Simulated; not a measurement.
# CBClGa at 3 levels of theory: results, times and hardware

CBClGa has 4 atoms, and is taken here as neutral and with spin multiplicity 2. A run at the CCSD(T)/def2-SVP level (78 basis functions) finished in 18 s, on 1 thread of an Intel Xeon Platinum 8375C (Ice Lake). Every run below took under a minute.

Neighbour distances: Ga–C 1.84 Å, Ga–B 2.56 Å, B–Cl 1.70 Å, B–C 1.40 Å. Single points, run with an electronic-structure code. Settings: unrestricted. Hardware for each run: 1 thread of an Intel Xeon Platinum 8375C (Ice Lake).
- PBE0 (def2-TZVPD, 174 functions; also forces): 18 s; energy −2447.48267 hartree, dipole 2.50 D
- MP2 (def2-TZVPP, 152 functions; 16 frozen orbitals): 30 s; energy −2445.87693 hartree, correlation energy −0.61627 hartree
- CCSD(T) (def2-SVP, 78 functions; 16 frozen orbitals): 18 s; energy −2445.34331 hartree, correlation energy −0.56058 hartree

No ratio to PBE0/def2-TZVPD is drawn for MP2/def2-TZVPP or CCSD(T)/def2-SVP, since the runs differ in settings.

The CCSD(T)/def2-SVP run was launched with `dft run input.yaml --threads 1 --pin off --max-ram 2610MiB --events-out events.jsonl --progress --plain --runs-dir runs`.

Each time is the wall time of a single run on a host shared with other jobs, which makes it rough. The program was a development build of December 2026, and later builds may differ in speed. Unless noted, its times include a search for a lower state from other starts. Results belong to these settings; their convergence is not shown here.
